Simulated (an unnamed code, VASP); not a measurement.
# KInO2 at 5 levels of theory: results, times and hardware

The system is a crystal of composition KInO2. A run at the HSE06 level (4 atoms, 6×6×4 k mesh) needed 2.6 min in the unnamed code, on 2 threads of an Arm Neoverse N1.

Cell: 4 atoms, space group P4/mmm, edges of 3.492, 3.492 and 4.684 Å, angles of 90°, 14.28 Å³ per atom. Single points with forces and stress, run with the unnamed code. Settings: no spin polarisation. Each one ran with 2 threads of an Arm Neoverse N1.

| Method | Basis | k mesh | Gap (eV) | Pressure (GPa) | Wall time | Notes |
| --- | --- | --- | --- | --- | --- | --- |
| PBE | PAW, 420 eV | 8×8×6 | none | 4.6 | 6.4 s | also bands on a path |
| r²SCAN | PAW, 500 eV | 8×8×6 | none | 0.0 | 14 s | also bands on a path |
| HSE06 | PAW, 420 eV | 6×6×4 | none | −0.8 | 2.6 min | also bands on a path |
| PBE0 | PAW, 420 eV | 6×6×4 | none | −1.1 | 75 s | also fields on a grid |

No ratio to PBE is drawn for r²SCAN, HSE06 or PBE0, since the runs differ in settings.

The starting cell is the same as above. Relaxation of cell and atoms, run with VASP 6.6.1. Settings: plane waves to 600 eV with PAW (In_d, K_sv, O); a 4×4×4 k mesh; no spin polarisation. HSE06 result: relaxed volume 14.28 Å³/atom, no gap.

HSE06 includes a first relaxation with PBE.

Starting cell: 4 atoms, space group P4/mmm, edges of 3.544, 3.544 and 4.773 Å, angles of 90°, 14.98 Å³ per atom. Relaxations of cell and atoms, computed with the unnamed code. Settings: a 6×6×6 k mesh; no spin polarisation. Each one ran with 2 threads of an Arm Neoverse N1.

| Method | Basis | Relaxed volume (Å³/atom) | Gap (eV) | Wall time |
| --- | --- | --- | --- | --- |
| LDA | PAW, 420 eV | 13.64 | none | 15 s |
| r²SCAN | PAW, 500 eV | 14.28 | none | 38 s |

No ratio is drawn from the two times, since the runs differ in settings.

The HSE06 (unnamed code) run was launched with `dft run input.yaml --threads 2 --pin off --max-ram 2211MiB --backend cpu --events-out ev --progress --plain --runs-dir out`.

Each time is the wall time of a single run on a shared host, where other jobs can slow it. The times of the unnamed code are those of a development build of December 2026. The 4×4×4 mesh is coarse, and a denser one would cost more. Results belong to these settings; their convergence is not shown here.
